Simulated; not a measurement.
# GeSiHF2 at 2 levels of theory: results, times and hardware

GeSiHF2 has 5 atoms, and is taken here with a charge of −1 and with spin multiplicity 1. A run at the r²SCAN-D4/def2-SVPD level (116 basis functions) took 1.1 s, on 2 threads of an Intel Xeon 6975P-C (Granite Rapids).

Neighbour distances: Ge–Si 2.43 Å, Ge–F 2.02 Å, Si–F 1.78 Å. No bond of normal length joins GeSiF2 and H, which come within 2.04 Å. Single points, computed with an electronic-structure code. Each one ran with 2 threads of an Intel Xeon 6975P-C (Granite Rapids).
- r²SCAN-D4 (def2-SVPD, 116 functions; no search from other starts): 1.1 s; energy −2566.23327 hartree, HOMO–LUMO gap 1.00 eV
- HF (STO-3G, 38 functions): 0.14 s; energy −2533.70919 hartree

No ratio is drawn from the two times, since the runs differ in settings.

The r²SCAN-D4/def2-SVPD run was launched with `dft run input.yaml --threads 2 --pin off --max-ram 4350MiB --events-out events.jsonl --progress --plain --runs-dir runs`.

Each time is the wall time of a single run on a host shared with other jobs, which makes it rough. The times of the program are those of a development build of December 2026. Unless noted, its times include a search for a lower state from other starts. The results hold for the settings shown, and need not be converged.
